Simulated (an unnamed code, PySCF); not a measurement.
# C2H9BSi: results and run times by method

C2H9BSi (SMILES BCC[SiH3]) has 13 atoms, and is taken here as neutral and with spin multiplicity 1. A run at the CCSD(T)/def2-TZVPP level (261 basis functions) finished in 2.0 min in the unnamed code, on 4 threads of an Arm Neoverse V2.

Neighbour distances include: Si–C 1.88 Å, C–C 1.56 Å, B–C 1.54 Å, Si–H 1.49 Å. Single points, computed with the unnamed code. Hardware for each run: 4 threads of an Arm Neoverse V2.

| Method | Basis | Energy (hartree) | Correlation energy (hartree) | HOMO–LUMO gap (eV) | Dipole (D) | Wall time | Notes |
| --- | --- | --- | --- | --- | --- | --- | --- |
| PBE-D4 | def2-TZVPP (261 functions) | −395.66710 | – | 4.90 | 0.48 | 2.3 s | also forces |
| r²SCAN-D4 | def2-TZVPP (261 functions) | −395.88483 | – | 5.55 | 0.40 | 4.1 s | also forces |
| B3LYP-D4 | def2-TZVPP (261 functions) | −396.03576 | – | 6.71 | 0.35 | 4.2 s | also forces |
| PBE0-D4 | def2-TZVPP (261 functions) | −395.72531 | – | 7.12 | – | 2.4 s |  |
| ωB97X-V | def2-TZVPP (261 functions) | −395.91199 | – | 11.61 | – | 11 s |  |
| B2PLYP | def2-TZVPP (261 functions) | −395.75161 | – | – | – | 4.5 s | 8 frozen orbitals |
| MP2 | def2-QZVPP (511 functions) | −395.25419 | −0.62536 | – | – | 20 s | 8 frozen orbitals |
| CCSD(T) | def2-TZVPP (261 functions) | −395.28536 | −0.67083 | – | – | 2.0 min | 8 frozen orbitals |

At the same numerical settings on the same kind of machine, r²SCAN-D4/def2-TZVPP took about 1.8 times as long as PBE-D4/def2-TZVPP, and B3LYP-D4/def2-TZVPP about 1.8 times. No ratio to PBE-D4/def2-TZVPP is drawn for the other higher levels, since the runs differ in settings.

Another geometry was used too. Neighbour distances include: Si–C 1.89 Å, C–C 1.53 Å, B–C 1.55 Å, Si–H 1.50 Å. NMR calculations, computed with PySCF 2.14.0 (with in-house routines). Settings: pcSseg-2 (277 functions); density fitting. Hardware for each run: 1 thread of an Arm Neoverse V1.

| Method | Mean C shielding (ppm) | Mean H shielding (ppm) | HOMO–LUMO gap (eV) |
| --- | --- | --- | --- |
| PBE | 153.6 | 27.38 | 4.85 |
| PBE0 | 161.4 | 27.60 | 7.13 |

The CCSD(T)/def2-TZVPP run was launched with `dft run in.yaml --threads 4 --pin off --events-out ev --progress --plain --max-ram 10444MiB`.

Each time is the wall time of a single run on a host shared with other jobs, which makes it rough. The times of the unnamed code are those of a development build of December 2026. Unless noted, its times include a search for a lower state from other starts. The results hold for the settings shown, and need not be converged.
